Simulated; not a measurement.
# Ga12N12: results and run times by method

Ga12N12 has 24 atoms, and is taken here as neutral and with spin multiplicity 1. A run at the MP2/def2-SVP level (552 basis functions) needed 18 s, on one NVIDIA H100 GPU and 4 threads of an AMD EPYC 7R13 (Zen 3), building on an earlier run. Every run below took under a minute.

Neighbour distances: Ga–Ga 2.68 to 3.00 Å, Ga–N 1.91 to 2.05 Å. Single points, computed with an electronic-structure code. Settings: no search from other starts; started from an earlier run. Each run used one NVIDIA H100 GPU and 4 threads of an AMD EPYC 7R13 (Zen 3).
- PBE-D4 (def2-TZVP, 948 functions; density fitting; also forces): 36 s; energy −23751.80950 hartree, HOMO–LUMO gap 0.80 eV, dipole 0.01 D
- r²SCAN-D4 (def2-TZVP, 948 functions; density fitting): 20 s; energy −23755.50906 hartree, HOMO–LUMO gap 1.11 eV
- PBE0-D4 (def2-TZVP, 948 functions; density fitting): 31 s; energy −23752.20924 hartree, HOMO–LUMO gap 2.61 eV
- r²SCAN0-D4 (def2-TZVP, 948 functions; density fitting): 24 s; energy −23755.04888 hartree, HOMO–LUMO gap 2.84 eV
- MP2 (def2-SVP, 552 functions; 120 frozen orbitals): 18 s; energy −23733.62973 hartree, correlation energy −4.61614 hartree

No ratio to PBE-D4/def2-TZVP is drawn for the higher levels, since the runs differ in settings.

The MP2/def2-SVP run was launched with `dft run in.yaml --threads 4 --pin off --events-out ev --progress --plain --max-ram 66560MiB --backend cuda --devices 0, --max-vram 37GiB`.

Each time is the wall time of a single run on a host shared with other jobs, which makes it rough. Other jobs may have used the GPU too. The program was a development build of December 2026, and later builds may differ in speed. The results hold for the settings shown, and need not be converged.
